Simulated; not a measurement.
RbGeCl3 at 3 levels of theory: results, times and hardware

The system is a crystal of composition RbGeCl3. A run at the r²SCAN level (10 atoms, 4×4×6 k mesh) took 4.9 min, on 1 thread of an Intel Xeon 6975P-C (Granite Rapids). Every run below took under ten minutes.

Cell: 10 atoms, space group P42_12, edges of 7.432, 7.432 and 5.488 Å, angles of 90°, 30.31 Å³ per atom. Single points with forces, stress, bands on a path, DOS, Bader charges and populations, run with an electronic-structure code. Settings: a 4×4×6 k mesh; no spin polarisation. Each run used 1 thread of an Intel Xeon 6975P-C (Granite Rapids).

Method  Basis        Gap (eV)  Pressure (GPa)  Largest force (eV/Å)  Wall time  Notes
PBE     PAW, 420 eV  1.51      0.0             0.006                 3.1 min
PBEsol  PAW, 420 eV  1.41      −1.6            0.111                 3.3 min    also fields on a grid
r²SCAN  PAW, 500 eV  1.70      −1.0            0.220                 4.9 min    also fields on a grid

No ratio to PBE is drawn for r²SCAN, since the runs differ in settings.

The r²SCAN run was launched with:
    dft run input.yaml --threads 1 --pin off --max-ram 2560MiB --backend cpu --events-out ev --progress --plain --runs-dir out

Each time is the wall time of a single run on a shared host, where other jobs can slow it. The program was a development build of December 2026, and later builds may differ in speed. Gaps are read on the k mesh, which can miss the band edges. The results hold for the settings shown, and need not be converged.
